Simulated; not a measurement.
# OsB2: results and run times by method

The system is a crystal of composition OsB2. A relaxation of cell and atoms at the r²SCAN level (6 atoms, 14×8×10 k mesh) took 3.0 min, on 1 thread of an Arm Neoverse V1. Every run below took under five minutes.

Starting cell: 6 atoms, space group Pmmn, edges of 2.884, 4.690 and 4.078 Å, angles of 90°, 9.19 Å³ per atom. Relaxations of cell and atoms, computed with an electronic-structure code. Settings: a 14×8×10 k mesh; no spin polarisation.
- PBE (plane waves to 420 eV with PAW): 78 s on 1 thread of an Arm Neoverse V2; relaxed volume 9.24 Å³/atom, no gap
- r²SCAN (plane waves to 500 eV with PAW): 3.0 min on 1 thread of an Arm Neoverse V1; relaxed volume 9.15 Å³/atom, no gap

No cost ratio is given, since the runs differ in hardware and settings.

The r²SCAN run was launched with `dft run input.yaml --threads 1 --pin off --max-ram 2560MiB --backend cpu --events-out ev --progress --plain --runs-dir out`.

Times are wall-clock times, each measured once on a shared host, where other jobs can slow it. The program was a development build of December 2026, and later builds may differ in speed. Results belong to these settings; their convergence is not shown here.
